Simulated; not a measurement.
# The cost of calculations on C2H10B2O2

C2H10B2O2 (SMILES C[O+]1[BH2-][O+](C)[BH2-]1) has 16 atoms, and is taken here as neutral and with spin multiplicity 1. A run at the CCSD(T)/def2-TZVPP level (326 basis functions) needed 11 min, on 4 threads of an Intel Xeon Platinum 8488C (Sapphire Rapids).

Neighbour distances: C–O 1.42 Å, B–O 1.54 Å, C–H 1.09 Å, B–H 1.20 to 1.21 Å. Single points, computed with an electronic-structure code. Each run used 4 threads of an Intel Xeon Platinum 8488C (Sapphire Rapids).

| Method | Basis | Energy (hartree) | Correlation energy (hartree) | HOMO–LUMO gap (eV) | Dipole (D) | Wall time | Notes |
| --- | --- | --- | --- | --- | --- | --- | --- |
| BLYP-D4 | def2-TZVPP (326 functions) | −282.44546 | – | 6.00 | – | 3.1 s |  |
| revPBE-D4 | def2-TZVPP (326 functions) | −282.46980 | – | 6.06 | – | 3.1 s |  |
| B97M-V | def2-TZVPP (326 functions) | −282.51129 | – | 6.60 | – | 7.5 s |  |
| r²SCAN-D4 | def2-TZVPP (326 functions) | −282.37503 | – | 6.77 | 1.32 | 4.9 s | also forces |
| HSE06-D4 | def2-TZVPP (326 functions) | −282.19025 | – | 7.50 | – | 3.9 s |  |
| PBE0-D4 | def2-TZVPP (326 functions) | −282.20703 | – | 8.28 | – | 3.9 s |  |
| r²SCANh-D4 | def2-TZVPP (326 functions) | −282.36388 | – | 7.60 | – | 5.0 s |  |
| B2PLYP | def2-TZVPP (326 functions) | −282.30577 | – | – | – | 7.5 s | 6 frozen orbitals |
| MP2 | def2-QZVPP (642 functions) | −281.96170 | −1.13590 | – | – | 32 s | 6 frozen orbitals |
| RPA@PBE | def2-TZVPP (326 functions) | −282.51295 | −1.76584 | – | – | 6.5 s | 6 frozen orbitals |
| CCSD(T) | def2-TZVPP (326 functions) | −281.96955 | −1.15733 | – | – | 11 min | 6 frozen orbitals |

At the same numerical settings on the same kind of machine, B2PLYP/def2-TZVPP took about 2.5 times as long as BLYP-D4/def2-TZVPP, RPA@PBE/def2-TZVPP about 2.1 times and CCSD(T)/def2-TZVPP about 210 times. No ratio to BLYP-D4/def2-TZVPP is drawn for r²SCAN-D4/def2-TZVPP or MP2/def2-QZVPP, since the runs differ in settings.

The CCSD(T)/def2-TZVPP run was launched with `dft run in.yaml --threads 4 --pin off --events-out ev --progress --plain --max-ram 11315MiB`.

Each time is the wall time of a single run on a host shared with other jobs, which makes it rough. The times of the program are those of a development build of December 2026. Unless noted, its times include a search for a lower state from other starts. Results belong to these settings; their convergence is not shown here.
